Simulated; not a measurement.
# LaGe: results and run times by method

The system is a crystal of composition LaGe. A run at the r²SCAN level (8 atoms, 6×6×6 k mesh) needed 2.6 min, on 1 thread of an Arm Neoverse N1. Every run below took under ten minutes.

Starting cell: 8 atoms, space group P2_13, edges of 6.204 Å, angles of 90°, 29.85 Å³ per atom. Relaxation of cell and atoms, computed with an electronic-structure code. Settings: plane waves to 420 eV with PAW; a 6×6×6 k mesh; no spin polarisation. PBE took 8.7 min on 1 thread of an Arm Neoverse N1. Result: relaxed volume 30.50 Å³/atom, no gap.

Another cell: 8 atoms, space group P2_13, edges of 6.249 Å, angles of 90°, 30.50 Å³ per atom. Single point with forces and stress, computed with an electronic-structure code. Settings: plane waves to 500 eV with PAW; a 6×6×6 k mesh; no spin polarisation. r²SCAN took 2.6 min on 1 thread of an Arm Neoverse N1. Result: no gap, pressure 0.2 GPa, largest force 0.006 eV/Å.

The r²SCAN run was launched with `dft run input.yaml --threads 1 --pin off --max-ram 2560MiB --backend cpu --events-out ev --progress --plain --runs-dir out`.

Each time is the wall time of a single run on a shared host, where other jobs can slow it. The times of the program are those of a development build of December 2026. The results hold for the settings shown, and need not be converged.
